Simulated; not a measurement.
C3H10GeOS: results and run times by method

C3H10GeOS (SMILES CCOC[S][GeH3]) has 16 atoms, and is taken here as neutral and with spin multiplicity 1. A run at the CCSD(T)/def2-SVP level (156 basis functions) needed 47 s, on 4 threads of an Arm Neoverse V1. Every run below took under a minute.

Neighbour distances include: Ge–S 2.24 Å, C–S 1.82 Å, C–O 1.40 to 1.42 Å, C–C 1.51 Å. Single points, run with an electronic-structure code. Each one ran with 4 threads of an Arm Neoverse V1.

Method   Basis                       Energy (hartree)  Correlation energy (hartree)  Wall time  Notes
MP2      def2-TZVPP (354 functions)  −2668.47227       −1.19951                      11 s       18 frozen orbitals
CCSD(T)  def2-SVP (156 functions)    −2667.72414       −1.07573                      47 s       18 frozen orbitals

No cost ratio is given, since the runs differ in settings.

Another geometry was used too. Neighbour distances include: Ge–S 2.21 Å, C–S 1.82 Å, C–O 1.40 to 1.41 Å, C–C 1.52 Å. Single point, computed with an electronic-structure code. Settings: def2-SVP (156 functions); no search from other starts. r²SCAN-D4 took 2.1 s on 4 threads of an Arm Neoverse V1. Result: energy −2670.07005 hartree.

The CCSD(T)/def2-SVP run was launched with:
    dft run input.yaml --threads 4 --pin off --max-ram 7830MiB --events-out events.jsonl --progress --plain --runs-dir runs

Each time is the wall time of a single run on a shared host, where other jobs can slow it. The times of the program are those of a development build of December 2026. Unless noted, its times include a search for a lower state from other starts. Results belong to these settings; their convergence is not shown here.
